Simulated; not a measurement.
CH6GeISi at 2 levels of theory: results, times and hardware

CH6GeISi (SMILES C[SiH+][GeH2][I]) has 10 atoms, and is taken here with a charge of +1 and with spin multiplicity 1. A run at the r²SCAN-D4/def2-SVP level (120 basis functions) finished in 3.3 s, on 2 threads of an Intel Xeon at 2.7 GHz. Every run below took under ten seconds.

Neighbour distances include: Ge–I 2.48 Å, Ge–Si 2.44 Å, Si–C 1.88 Å, Ge–H 1.51 Å. Single points, run with an electronic-structure code. Each one ran with 2 threads of an Intel Xeon at 2.7 GHz.

Method     Basis                     Energy (hartree)  Wall time  Notes
r²SCAN-D4  def2-SVP (120 functions)  −2705.32146       3.3 s      no search from other starts; core potential
HF         STO-3G (65 functions)     −9228.83653       1.3 s

No cost ratio is given, since the runs differ in settings.

The r²SCAN-D4/def2-SVP run was launched with:
    dft run input.yaml --threads 2 --pin off --max-ram 4350MiB --events-out events.jsonl --progress --plain --runs-dir runs

Each time is the wall time of a single run on a shared host, where other jobs can slow it. The program was a development build of December 2026, and later builds may differ in speed. Unless noted, its times include a search for a lower state from other starts. The results hold for the settings shown, and need not be converged.
